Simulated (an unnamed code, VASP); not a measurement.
# The cost of calculations on W9Co

The system is a slab of composition W9Co. A relaxation of the atoms at the r²SCAN level (10 atoms, 12×8×1 k mesh) needed 7.3 min in the unnamed code, on 4 threads of an Intel Xeon Platinum 8259CL (Cascade Lake).

Starting cell: 10 atoms, edges of 3.169, 4.482 and 20.963 Å, angles of 90°. Relaxation of the atoms, computed with the unnamed code. Further output: populations. Settings: plane waves to 500 eV with PAW (an earlier set); a 12×8×1 k mesh; spin-polarised. r²SCAN took 7.3 min on 4 threads of an Intel Xeon Platinum 8259CL (Cascade Lake). Result: no gap, net moment 2.20 μB.

Another structure of this composition: 10 atoms, edges of 3.184, 4.502 and 21.005 Å, angles of 90°. Single point with forces, stress, populations and fields on a grid, computed with VASP 6.6.1. Settings: plane waves to 520 eV with PAW (Co, W_sv); a 12×8×1 k mesh; spin-polarised; PBE. Result: no gap, largest force 0.090 eV/Å, net moment 1.07 μB.

The r²SCAN run was launched with `dft run input.yaml --threads 4 --pin off --max-ram 12288MiB --backend cpu --events-out ev --progress --plain --runs-dir out`.

Times are wall-clock times, each measured once on a host shared with other jobs, which makes it rough. The times of the unnamed code are those of a development build of December 2026. With spin, its times can include a search for a lower state. Some runs may not have reached the lowest state. Results belong to these settings; their convergence is not shown here.
